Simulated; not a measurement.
# CH6BrNOSi: results and run times by method

CH6BrNOSi (SMILES CO[SiH](N)Br) has 11 atoms, and is taken here as neutral and with spin multiplicity 1. A run at the CCSD(T)/def2-TZVPP level (267 basis functions) needed 5.5 s, on one NVIDIA H100 GPU and 2 threads of an AMD EPYC 7R13 (Zen 3).

Neighbour distances include: Si–Br 2.23 Å, Si–O 1.63 Å, Si–N 1.69 Å, C–O 1.41 Å. Single points, computed with an electronic-structure code.

| Method | Basis | Energy (hartree) | Correlation energy (hartree) | HOMO–LUMO gap (eV) | Dipole (D) | Wall time | Hardware | Notes |
| --- | --- | --- | --- | --- | --- | --- | --- | --- |
| PBE-D4 | def2-TZVPP (267 functions) | −3034.81161 | – | 6.42 | 1.81 | 5.5 s | 2 threads, AMD EPYC 7R13 (Zen 3) | also forces |
| r²SCAN-D4 | def2-TZVPP (267 functions) | −3035.41794 | – | 7.21 | 1.87 | 9.0 s | 2 threads, AMD EPYC 7R13 (Zen 3) | also forces |
| B3LYP-D4 | def2-TZVPP (267 functions) | −3035.61629 | – | 8.12 | 1.82 | 11 s | 2 threads, AMD EPYC 7R13 (Zen 3) | also forces |
| PBE0-D4 | def2-TZVPP (267 functions) | −3034.94169 | – | 8.70 | – | 7.5 s | 2 threads, AMD EPYC 7R13 (Zen 3) |  |
| ωB97M-V | def2-TZVPP (267 functions) | −3035.31829 | – | 12.51 | 1.85 | 22 s | 2 threads, AMD EPYC 7R13 (Zen 3) | also forces |
| B2PLYP | def2-TZVPP (267 functions) | −3034.91645 | – | – | – | 12 s | 2 threads, AMD EPYC 7R13 (Zen 3) | 17 frozen orbitals |
| MP2 | def2-QZVPP (510 functions) | −3033.70063 | −1.39343 | – | – | 4.8 s | 1 × NVIDIA H100 + 2 threads, AMD EPYC 7R13 (Zen 3) | 17 frozen orbitals |
| CCSD(T) | def2-TZVPP (267 functions) | −3033.33206 | −1.09224 | – | – | 5.5 s | 1 × NVIDIA H100 + 2 threads, AMD EPYC 7R13 (Zen 3) | 17 frozen orbitals |

No ratio to PBE-D4/def2-TZVPP is drawn for the higher levels, because of different hardware or settings or possibly different loads on the hosts.

Neighbour distances at the start include: Si–Br 2.25 Å, Si–O 1.67 Å, Si–N 1.72 Å, C–O 1.42 Å. Geometry optimisation, run with an electronic-structure code. Settings: def2-TZVP (214 functions). PBE0-D4 took 24 s on one NVIDIA H100 GPU and 2 threads of an AMD EPYC 7R13 (Zen 3). Result: energy −3034.93857 hartree, dipole 1.85 D.

The CCSD(T)/def2-TZVPP run was launched with `dft run in.yaml --threads 2 --pin off --events-out ev --progress --plain --max-ram 22528MiB --backend cuda --devices 0, --max-vram 18GiB`.

Times are wall-clock times, each measured once on a shared host, where other jobs can slow it. Other jobs may have used the GPU too. The times of the program are those of a development build of December 2026. Unless noted, its times include a search for a lower state from other starts. Results belong to these settings; their convergence is not shown here.
